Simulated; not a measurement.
# Timings for SnSi2O: r²SCAN, CCSD(T) and more

SnSi2O (SMILES [O+]1=[Si]=[Sn]=[Si-]1) has 4 atoms, and is taken here as neutral and with spin multiplicity 1. A run at the CCSD(T)/def2-TZVPP level (165 basis functions) needed 55 s, on 1 thread of an Arm Neoverse V2. Every run below took under a minute.

Neighbour distances: Sn–Si 2.64 Å, Si–O 1.75 Å. Single points, run with an electronic-structure code. Settings: core potential. Hardware for each run: 1 thread of an Arm Neoverse V2.
- PBE0 (def2-TZVPD, 182 functions; also forces): 13 s; energy −868.23840 hartree, HOMO–LUMO gap 2.45 eV, dipole 1.60 D
- CCSD(T) (def2-TZVPP, 165 functions; 15 frozen orbitals): 55 s; energy −866.88965 hartree, correlation energy −0.79175 hartree

No ratio is drawn from the two times, since the runs differ in settings.

Another geometry was used too. Neighbour distances: Sn–Si 2.56 Å, Si–O 1.67 Å. Single point, run with an electronic-structure code. Settings: def2-SVP (76 functions); no search from other starts; core potential. r²SCAN-D4 took 2.8 s on 1 thread of an Arm Neoverse V2. Result: energy −868.23729 hartree, HOMO–LUMO gap 1.05 eV.

The CCSD(T)/def2-TZVPP run was launched with `dft run input.yaml --threads 1 --pin off --max-ram 2610MiB --events-out events.jsonl --progress --plain --runs-dir runs`.

Times are wall-clock times, each measured once on a host shared with other jobs, which makes it rough. The times of the program are those of a development build of December 2026. Unless noted, its times include a search for a lower state from other starts. The results hold for the settings shown, and need not be converged.
